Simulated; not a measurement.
What PBE and CCSD(T) cost for CH8O2Si

CH8O2Si has 12 atoms, and is taken here as neutral and with spin multiplicity 1. A run at the CCSD(T)/def2-TZVPP level (247 basis functions) needed 31 s, on 4 threads of an Intel Xeon 6975P-C (Granite Rapids). Every run below took under a minute.

Neighbour distances include: Si–O 1.65 to 1.84 Å, C–O 1.43 Å, Si–H 1.49 to 1.50 Å, O–H 0.96 to 1.11 Å. No bond of normal length joins CH7O2Si and H, which come within 1.17 Å. The geometry comes from a search for a transition state. Single points, computed with an electronic-structure code. Each one ran with 4 threads of an Intel Xeon 6975P-C (Granite Rapids).

Method     Basis                       Energy (hartree)  Correlation energy (hartree)  HOMO–LUMO gap (eV)  Wall time  Notes
BLYP-D4    def2-TZVPP (247 functions)  −482.87911        –                             –                   1.1 s
PBE-D4     def2-TZVPP (247 functions)  −482.55725        –                             –                   1.1 s
B97M-V     def2-TZVPP (247 functions)  −482.80310        –                             –                   3.2 s
r²SCAN-D4  def2-TZVPP (247 functions)  −482.79935        –                             –                   1.9 s
HF         STO-3G (32 functions)       −475.20167        –                             –                   0.10 s
B3LYP-D4   def2-TZVPP (247 functions)  −482.96601        –                             –                   1.2 s
PBE0-D4    def2-TZVPP (247 functions)  −482.59165        –                             7.85                1.4 s
ωB97M-V    def2-TZVPP (247 functions)  −482.81649        –                             –                   3.1 s
B2PLYP     def2-TZVPP (247 functions)  −482.66106        –                             –                   2.5 s      8 frozen orbitals
MP2        def2-QZVPP (481 functions)  −482.14455        −0.89530                      –                   11 s       8 frozen orbitals
RPA@PBE    def2-TZVPP (247 functions)  −482.54214        −1.36991                      –                   2.6 s      8 frozen orbitals
CCSD(T)    def2-TZVPP (247 functions)  −482.13097        −0.90092                      –                   31 s       8 frozen orbitals

At the same numerical settings on the same kind of machine, B2PLYP/def2-TZVPP took about 2.2 times as long as PBE-D4/def2-TZVPP, RPA@PBE/def2-TZVPP about 2.4 times and CCSD(T)/def2-TZVPP about 28 times. No ratio to PBE-D4/def2-TZVPP is drawn for MP2/def2-QZVPP, since the runs differ in settings.

The CCSD(T)/def2-TZVPP run was launched with:
    dft run in.yaml --threads 4 --pin off --events-out ev --progress --plain --max-ram 9574MiB

Times are wall-clock times, each measured once on a host shared with other jobs, which makes it rough. The program was a development build of December 2026, and later builds may differ in speed. Unless noted, its times include a search for a lower state from other starts. Results belong to these settings; their convergence is not shown here.
